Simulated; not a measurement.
# Timings for C3H9NO: LDA, CCSD(T) and more

C3H9NO (SMILES COC(C)N) has 14 atoms, and is taken here as neutral and with spin multiplicity 1. A run at the CCSD(T)/def2-TZVPP level (281 basis functions) took 3.5 min, on 4 threads of an Arm Neoverse V2. Every run below took under five minutes.

Neighbour distances include: C–O 1.40 to 1.43 Å, C–N 1.43 Å, C–C 1.51 Å, N–H 1.01 Å. Single points, run with an electronic-structure code. Each run used 4 threads of an Arm Neoverse V2.

| Method | Basis | Energy (hartree) | Correlation energy (hartree) | HOMO–LUMO gap (eV) | Dipole (D) | Wall time | Notes |
| --- | --- | --- | --- | --- | --- | --- | --- |
| LDA | def2-TZVPP (281 functions) | −247.68391 | – | 6.06 | – | 1.2 s |  |
| revPBE-D4 | def2-TZVPP (281 functions) | −249.75147 | – | 6.12 | – | 1.9 s |  |
| B97M-V | def2-TZVPP (281 functions) | −249.77176 | – | 6.76 | – | 8.5 s |  |
| r²SCAN-D4 | def2-TZVPP (281 functions) | −249.66045 | – | 7.16 | 0.77 | 4.2 s | also forces |
| HSE06-D4 | def2-TZVPP (281 functions) | −249.50414 | – | 7.70 | – | 2.8 s |  |
| PBE0-D4 | def2-TZVPP (281 functions) | −249.51853 | – | 8.48 | – | 2.4 s |  |
| r²SCAN0-D4 | def2-TZVPP (281 functions) | −249.63287 | – | 9.20 | – | 3.9 s |  |
| B2PLYP | def2-TZVPP (281 functions) | −249.59407 | – | – | – | 5.5 s | 5 frozen orbitals |
| MP2 | def2-QZVPP (555 functions) | −249.30461 | −1.04871 | – | – | 25 s | 5 frozen orbitals |
| RPA@PBE | def2-TZVPP (281 functions) | −249.78789 | −1.59710 | – | – | 5.5 s | 5 frozen orbitals |
| CCSD(T) | def2-TZVPP (281 functions) | −249.30687 | −1.06297 | – | – | 3.5 min | 5 frozen orbitals |

On like hardware and at like settings, B2PLYP/def2-TZVPP took about 4.6 times as long as LDA/def2-TZVPP, RPA@PBE/def2-TZVPP about 4.6 times and CCSD(T)/def2-TZVPP about 170 times. No ratio to LDA/def2-TZVPP is drawn for r²SCAN-D4/def2-TZVPP or MP2/def2-QZVPP, since the runs differ in settings.

The CCSD(T)/def2-TZVPP run was launched with `dft run in.yaml --threads 4 --pin off --events-out ev --progress --plain --max-ram 10444MiB`.

Times are wall-clock times, each measured once on a host shared with other jobs, which makes it rough. The program was a development build of December 2026, and later builds may differ in speed. Unless noted, its times include a search for a lower state from other starts. Results belong to these settings; their convergence is not shown here.
